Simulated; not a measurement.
# The cost of calculations on BaP3

The system is a crystal of composition BaP3. A relaxation of cell and atoms at the r²SCAN level (16 atoms, 4×4×4 k mesh) took 9.6 min, on 1 thread of a virtual AMD Turin (Zen 5). Every run below took under ten minutes.

Starting cell: 16 atoms, space group P2_1/c, edges of 6.588, 7.826 and 8.229 Å, angles of 90°, 105° and 90°, 25.61 Å³ per atom. Relaxations of cell and atoms, computed with an electronic-structure code. Settings: a 4×4×4 k mesh; no spin polarisation.
- PBE (plane waves to 420 eV with PAW): 3.2 min on 1 thread of an Intel Xeon 6975P-C (Granite Rapids); relaxed volume 25.61 Å³/atom, gap 1.41 eV
- r²SCAN (plane waves to 500 eV with PAW): 9.6 min on 1 thread of a virtual AMD Turin (Zen 5); relaxed volume 25.45 Å³/atom, gap 1.68 eV

No ratio is drawn from the two times, since the runs differ in hardware and settings.

The r²SCAN run was launched with `dft run input.yaml --threads 1 --pin off --max-ram 3072MiB --backend cpu --events-out ev --progress --plain --runs-dir out`.

Each time is the wall time of a single run on a host shared with other jobs, which makes it rough. The program was a development build of December 2026, and later builds may differ in speed. Gaps are read on the k mesh, which can miss the band edges. The results hold for the settings shown, and need not be converged.
